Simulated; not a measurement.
# The cost of calculations on Nb4C3

The system is a crystal of composition Nb4C3. A relaxation of cell and atoms at the r²SCAN level (7 atoms, 12×12×12 k mesh) took 7.2 min, on 1 thread of a virtual AMD Turin (Zen 5).

Starting cell: 7 atoms, space group R3m, edges of 10.449 Å, angles of 17.4°, 12.68 Å³ per atom. Relaxations of cell and atoms, run with an electronic-structure code. Settings: a 12×12×12 k mesh; no spin polarisation.
- PBE (plane waves to 420 eV with PAW): 78 s on 4 threads of an Arm Neoverse V2; relaxed volume 12.54 Å³/atom, no gap
- r²SCAN (plane waves to 500 eV with PAW): 7.2 min on 1 thread of a virtual AMD Turin (Zen 5); relaxed volume 12.50 Å³/atom, no gap

No cost ratio is given, since the runs differ in hardware and settings.

The r²SCAN run was launched with `dft run input.yaml --threads 1 --pin off --max-ram 3072MiB --backend cpu --events-out ev --progress --plain --runs-dir out`.

Times are wall-clock times, each measured once on a host shared with other jobs, which makes it rough. The program was a development build of December 2026, and later builds may differ in speed. Results belong to these settings; their convergence is not shown here.
